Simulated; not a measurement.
# The cost of calculations on C5H7FO2

C5H7FO2 (SMILES O=C(O)C=CCCF) has 15 atoms, and is taken here as neutral and with spin multiplicity 1. A run at the CCSD(T)/def2-SVP level (147 basis functions) finished in 35 s, on 4 threads of an Arm Neoverse V2. Every run below took under a minute.

Neighbour distances include: C–F 1.37 Å, C–O 1.21 to 1.34 Å, C–C 1.34 to 1.52 Å, O–H 0.97 Å. Single points, run with an electronic-structure code. Each one ran with 4 threads of an Arm Neoverse V2.
- MP2 (def2-TZVPP, 346 functions; 8 frozen orbitals): 7.2 s; energy −444.28704 hartree, correlation energy −1.52074 hartree
- CCSD(T) (def2-SVP, 147 functions; 8 frozen orbitals): 35 s; energy −443.54646 hartree, correlation energy −1.30324 hartree

No cost ratio is given, since the runs differ in settings.

Another geometry was used too. Neighbour distances include: C–F 1.37 Å, C–O 1.21 to 1.34 Å, C–C 1.33 to 1.53 Å, O–H 0.97 Å. Single point, run with an electronic-structure code. Settings: def2-SVP (147 functions); no search from other starts. r²SCAN-D4 took 1.6 s on 4 threads of an Arm Neoverse V2. Result: energy −444.46469 hartree.

The CCSD(T)/def2-SVP run was launched with `dft run input.yaml --threads 4 --pin off --max-ram 7830MiB --events-out events.jsonl --progress --plain --runs-dir runs`.

Each time is the wall time of a single run on a shared host, where other jobs can slow it. The program was a development build of December 2026, and later builds may differ in speed. Unless noted, its times include a search for a lower state from other starts. The results hold for the settings shown, and need not be converged.
